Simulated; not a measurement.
# LiPNH: results and run times by method

LiPNH (SMILES [LiH-][N+]#P) has 4 atoms, and is taken here as neutral and with spin multiplicity 1. A run at the r²SCAN-D4/def2-SVP level (46 basis functions) needed 1.0 s, on 1 thread of an Intel Xeon Platinum 8488C (Sapphire Rapids).

Neighbour distances: P–N 1.45 Å, Li–N 1.94 Å, Li–H 1.39 Å. Single points, computed with an electronic-structure code. Hardware for each run: 1 thread of an Intel Xeon Platinum 8488C (Sapphire Rapids).
- r²SCAN-D4 (def2-SVP, 46 functions; no search from other starts): 1.0 s; energy −403.93384 hartree
- HF (STO-3G, 20 functions): 0.08 s; energy −398.53708 hartree

No cost ratio is given, since the runs differ in settings.

The r²SCAN-D4/def2-SVP run was launched with `dft run input.yaml --threads 1 --pin off --max-ram 2610MiB --events-out events.jsonl --progress --plain --runs-dir runs`.

Each time is the wall time of a single run on a host shared with other jobs, which makes it rough. The program was a development build of December 2026, and later builds may differ in speed. Unless noted, its times include a search for a lower state from other starts. The results hold for the settings shown, and need not be converged.
